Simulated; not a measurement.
Timings for C3H10N2: PBE, CCSD(T) and more

C3H10N2 (SMILES CCNCN) has 15 atoms, and is taken here as neutral and with spin multiplicity 1. A run at the CCSD(T)/def2-TZVPP level (295 basis functions) finished in 14 min, on 4 threads of an Arm Neoverse V2.

Neighbour distances: C–N 1.44 to 1.45 Å, C–C 1.52 Å, N–H 1.01 Å, C–H 1.09 to 1.10 Å. Single points, computed with an electronic-structure code. Hardware for each run: 4 threads of an Arm Neoverse V2.

Method     Basis                       Energy (hartree)  Correlation energy (hartree)  HOMO–LUMO gap (eV)  Dipole (D)  Wall time  Notes
PBE-D4     def2-TZVPP (295 functions)  −229.62482        –                             5.32                0.99        3.1 s      also forces
r²SCAN-D4  def2-TZVPP (295 functions)  −229.78281        –                             6.36                1.02        5.5 s      also forces
PBE0-D4    def2-TZVPP (295 functions)  −229.65372        –                             7.54                –           3.3 s
ωB97M-V    def2-TZVPP (295 functions)  −229.80288        –                             11.31               1.09        13 s       also forces
ωB97X-V    def2-TZVPP (295 functions)  −229.85333        –                             11.83               –           8.5 s
B2PLYP     def2-TZVPP (295 functions)  −229.71550        –                             –                   –           7.0 s      5 frozen orbitals
MP2        def2-QZVPP (585 functions)  −229.43323        −1.02194                      –                   –           32 s       5 frozen orbitals
CCSD(T)    def2-TZVPP (295 functions)  −229.44518        −1.04529                      –                   –           14 min     5 frozen orbitals

On like hardware and at like settings, r²SCAN-D4/def2-TZVPP took about 1.8 times as long as PBE-D4/def2-TZVPP, and ωB97M-V/def2-TZVPP about 4.1 times. No ratio to PBE-D4/def2-TZVPP is drawn for the other higher levels, since the runs differ in settings.

The CCSD(T)/def2-TZVPP run was launched with:
    dft run in.yaml --threads 4 --pin off --events-out ev --progress --plain --max-ram 10444MiB

Times are wall-clock times, each measured once on a shared host, where other jobs can slow it. The times of the program are those of a development build of December 2026. Unless noted, its times include a search for a lower state from other starts. Results belong to these settings; their convergence is not shown here.
